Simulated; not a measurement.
# What PBE and PBE0 cost for As4S

As4S has 5 atoms, and is taken here with a charge of −1 and with spin multiplicity 2. A run at the PBE0-D4/def2-TZVPD level (262 basis functions) finished in 29 s, on 4 threads of an Arm Neoverse V2.

Neighbour distances: As–As 2.48 to 2.50 Å, As–S 2.32 Å. Single points, run with an electronic-structure code. Settings: def2-TZVPD (262 functions); unrestricted; no search from other starts. Hardware for each run: 4 threads of an Arm Neoverse V2.
- PBE-D4 (started from an earlier run): 11 s; energy −9340.38937 hartree
- r²SCAN-D4 (started from an earlier run): 31 s; energy −9341.80810 hartree
- PBE0-D4: 29 s; energy −9340.65508 hartree

No ratio to PBE-D4 is drawn for r²SCAN-D4 or PBE0-D4, because of different settings or a start from an earlier run. The highest filled level lies above zero in at least one run, where the extra charge is then held only by the finite basis.

The PBE0-D4 run was launched with `dft run in.yaml --threads 4 --pin off --events-out ev --progress --plain --max-ram 4787MiB`.

Times are wall-clock times, each measured once on a host shared with other jobs, which makes it rough. The times of the program are those of a development build of December 2026. The results hold for the settings shown, and need not be converged.
